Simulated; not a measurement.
# The cost of calculations on HfAlN3H8O3

HfAlN3H8O3 has 16 atoms, and is taken here as neutral and with spin multiplicity 1. A run at the CCSD(T)/def2-TZVPP level needed 22 s, on one NVIDIA H100 GPU and 2 threads of an AMD EPYC 7R13 (Zen 3).

Neighbour distances include: Hf–Al 2.88 Å, Hf–O 1.89 Å, Hf–N 2.04 to 2.21 Å, Al–O 1.72 to 1.81 Å. Single points, run with an electronic-structure code. Settings: def2-TZVPP; core potential.

| Method | Energy (hartree) | Dipole (D) | Wall time | Hardware | Notes |
| --- | --- | --- | --- | --- | --- |
| LDA | −681.65235 | 4.22 | 3.6 s | 8 threads, Intel Xeon Platinum 8175M (Skylake) | also forces |
| PBE-D4 | −685.24367 | 4.21 | 4.6 s | 8 threads, Intel Xeon Platinum 8175M (Skylake) | also forces |
| B97M-V | −685.63684 | 4.31 | 12 s | 8 threads, Intel Xeon Platinum 8175M (Skylake) | also forces |
| r²SCAN-D4 | −685.59469 | 4.30 | 6.8 s | 8 threads, Intel Xeon Platinum 8175M (Skylake) | also forces |
| B3LYP-D4 | −685.85437 | 4.35 | 8.5 s | 8 threads, Intel Xeon Platinum 8175M (Skylake) | also forces |
| PBE0-D4 | −685.23462 | 4.38 | 8.9 s | 8 threads, Intel Xeon Platinum 8175M (Skylake) | also forces |
| ωB97M-V | −685.56909 | 4.42 | 17 s | 8 threads, Intel Xeon Platinum 8175M (Skylake) | also forces |
| B2PLYP | −685.30562 | – | 11 s | 8 threads, Intel Xeon Platinum 8175M (Skylake) |  |
| MP2 | −684.36600 | – | 8.4 s | 8 threads, Intel Xeon Platinum 8175M (Skylake) |  |
| CCSD(T) | −684.45218 | – | 22 s | 1 × NVIDIA H100 + 2 threads, AMD EPYC 7R13 (Zen 3) |  |

On like hardware and at like settings, r²SCAN-D4 took about 1.5 times as long as PBE-D4, and ωB97M-V about 3.7 times. No ratio to PBE-D4 is drawn for B2PLYP, MP2 or CCSD(T), since the runs differ in hardware or settings.

The MP2 run was launched with `dft run input.yaml --threads 8 --pin off --max-ram 18432MiB --backend cpu --events-out ev --progress --plain --runs-dir out`.

Each time is the wall time of a single run on a host shared with other jobs, which makes it rough. Other jobs may have used the GPU too. The times of the program are those of a development build of December 2026. Unless noted, its times include a search for a lower state from other starts. Results belong to these settings; their convergence is not shown here.
